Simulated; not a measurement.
Timings for B31N32: PBEsol and HSE06

The system is a supercell of composition B31N32 with a charge of −1 per cell. A run at the HSE06 level (63 atoms, 1×1×1 shifted k mesh) needed 37 s, on one NVIDIA H100 GPU and 2 threads of an AMD EPYC 7R13 (Zen 3).

Cell: 63 atoms, edges of 7.212 Å, angles of 90°, 5.95 Å³ per atom. Single point with forces, populations and analysis of states, run with an electronic-structure code. Settings: plane waves to 420 eV with PAW; a 1×1×1 shifted k mesh; no spin polarisation; symmetry off. HSE06 took 37 s on one NVIDIA H100 GPU and 2 threads of an AMD EPYC 7R13 (Zen 3). Result: gap 0.49 eV, largest force 0.171 eV/Å.

At one k point in this cell, the results of HSE06 may be off.

Starting cell: 63 atoms, edges of 7.212 Å, angles of 90°, 5.95 Å³ per atom. Its atoms' positions may differ from those above. Relaxation of the atoms, run with an electronic-structure code. Further output: populations and fields on a grid. Settings: plane waves to 420 eV with PAW; a 1×1×1 shifted k mesh; no spin polarisation; symmetry off. PBEsol took 7.7 s on one NVIDIA H100 GPU and 2 threads of an AMD EPYC 7R13 (Zen 3). Result: gap 0.02 eV.

The HSE06 run was launched with:
    dft run in.yaml --threads 2 --pin off --max-ram 30400MiB --runs-dir r --events-out ev --progress --plain --backend cuda --devices 0, --max-vram 18GiB

Times are wall-clock times, each measured once on a shared host, where other jobs can slow it. Other jobs may have used the GPU too. The program was a development build of December 2026, and later builds may differ in speed. Gaps lie between the cell's highest filled and lowest empty level on the k mesh. The 1×1×1 mesh is coarse, and a denser one would cost more. Results belong to these settings; their convergence is not shown here.
